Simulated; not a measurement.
# What PBE and PBE0 cost for CH8Ge2

CH8Ge2 has 11 atoms, and is taken here with a charge of −1 and with spin multiplicity 2. A run at the PBE0-D4/def2-TZVPD level (217 basis functions) took 12 s, on 4 threads of an Arm Neoverse V1, building on an earlier run. Every run below took under a minute.

Neighbour distances: Ge–C 1.96 Å, Ge–H 1.54 Å, C–H 1.10 Å. Single points, computed with an electronic-structure code. Settings: def2-TZVPD (217 functions); unrestricted; no search from other starts; started from an earlier run. Hardware for each run: 4 threads of an Arm Neoverse V1.
- PBE-D4: 7.0 s; energy −4196.18953 hartree
- r²SCAN-D4: 27 s; energy −4196.83765 hartree
- PBE0-D4: 12 s; energy −4196.30963 hartree

No ratio to PBE-D4 is drawn for r²SCAN-D4 or PBE0-D4, because of a start from an earlier run. The highest filled level lies above zero in at least one run, where the extra charge is then held only by the finite basis.

The PBE0-D4 run was launched with `dft run in.yaml --threads 4 --pin off --events-out ev --progress --plain --max-ram 3916MiB`.

Times are wall-clock times, each measured once on a host shared with other jobs, which makes it rough. The times of the program are those of a development build of December 2026. The results hold for the settings shown, and need not be converged.
